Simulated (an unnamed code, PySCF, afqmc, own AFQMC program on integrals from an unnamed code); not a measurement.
SiHO2

SiHO2 has 4 atoms, and is taken here as neutral and with spin multiplicity 2.

Neighbour distances: Si–O 1.52 to 1.63 Å, O–H 0.96 Å. Single points, computed with the unnamed code. Settings: unrestricted.

Method    Basis                       Energy (hartree)  Correlation energy (hartree)  Dipole (D)  Wall time  Hardware                                            Notes
PBE       cc-pVDZ (51 functions)      −440.23758        –                             –           1.1 s      1 thread, Arm Neoverse V2
r²SCAN    cc-pVDZ (51 functions)      −440.44302        –                             2.58        3.1 s      1 thread, Arm Neoverse V2                           also forces
HF        cc-pVDZ (51 functions)      −439.23796        –                             –           0.57 s     1 thread, Arm Neoverse V2
B3LYP     cc-pVDZ (51 functions)      −440.55334        –                             –           1.6 s      1 thread, Arm Neoverse V2
PBE0      cc-pVDZ (51 functions)      −440.25432        –                             2.58        1.8 s      1 thread, Arm Neoverse V2                           also forces
ωB97X-V   cc-pVDZ (51 functions)      −440.42898        –                             –           6.5 s      1 thread, Arm Neoverse V2
PBE-QIDH  cc-pVDZ (51 functions)      −440.10432        –                             –           2.1 s      1 thread, Arm Neoverse V2                           7 frozen orbitals
MP2       cc-pVDZ (51 functions)      −439.69088        −0.45292                      –           1.2 s      1 thread, Arm Neoverse V2                           7 frozen orbitals
RPA@PBE   cc-pVDZ (51 functions)      −439.88756        −0.68697                      –           1.7 s      1 thread, Arm Neoverse V2                           7 frozen orbitals
CCSD      cc-pVDZ (51 functions)      −439.69757        −0.45960                      –           4.5 s      1 thread, Arm Neoverse V2                           7 frozen orbitals
CCSD(T)   cc-pVDZ (51 functions)      −439.71213        −0.47416                      –           12 s       1 thread, Arm Neoverse V2                           7 frozen orbitals; also forces
CCSD(T)   def2-TZVPP (118 functions)  −439.93439        −0.59690                      –           15 s       1 × NVIDIA H100 + 2 threads, AMD EPYC 7R13 (Zen 3)  7 frozen orbitals
CCSD(T)   def2-QZVPP (214 functions)  −439.99506        −0.64078                      –           64 s       4 threads, Arm Neoverse V2                          7 frozen orbitals
CCSDT(Q)  cc-pVDZ (51 functions)      −439.71533        −0.47736                      –           1.7 min    1 thread, Arm Neoverse V2                           7 frozen orbitals

No ratio to PBE/cc-pVDZ is drawn for the higher levels, because of different hardware or settings or searches for a lower state. CCSDT(Q)/cc-pVDZ lies 3.20 millihartree below CCSD(T)/cc-pVDZ.

Another geometry was used too. Neighbour distances: Si–O 1.54 to 1.65 Å, O–H 0.97 Å. Single point, run with afqmc (an in-house AFQMC program). Settings: def2-TZVP (105 functions); unrestricted; 17 correlated electrons; integrals made beforehand. AFQMC/CISD (phaseless, with the CISD trial state; statistical error 0.37 millihartree). Result: energy −439.92911 hartree.

Neighbour distances: Si–O 1.52 to 1.63 Å, O–H 0.96 Å. Single points, computed with PySCF 2.14.0. Settings: aug-cc-pVDZ (82 functions); unrestricted. Hardware for each run: 1 thread of an Arm Neoverse V1.

Method   Energy (hartree)  Correlation energy (hartree)  Dipole (D)  Notes
PBE      −440.26387        –                             4.34
r²SCAN   −440.46604        –                             4.54
ωB97M-V  −440.50511        –                             4.73
B2PLYP   −440.32717        –                             –           7 frozen orbitals
CCSD(T)  −439.76956        −0.50839                      –           7 frozen orbitals

No ratio to PBE is drawn for the higher levels, since the runs differ in settings.

The AFQMC/CISD/def2-TZVP run was launched with:
    afqmc ham --method phaseless --trial cisd --walkers 1600 --populations 20 --least-time 60 --time-step 0.005 --steps-per-block 50 --equilibration-blocks 28 --max-blocks 4000 --target-error 0.00024 --factor-cut 1e-05 --start spin_pure --seed 3870 --release-times 0.24,0.51,0.99,1.5 --release-step 0.03 --release-every 4 --taylor-order 6

Each time is the wall time of a single run on a shared host, where other jobs can slow it. Other jobs may have used the GPU too. The times of the unnamed code are those of a development build of December 2026. Unless noted, its times include a search for a lower state from other starts. Results belong to these settings; their convergence is not shown here.
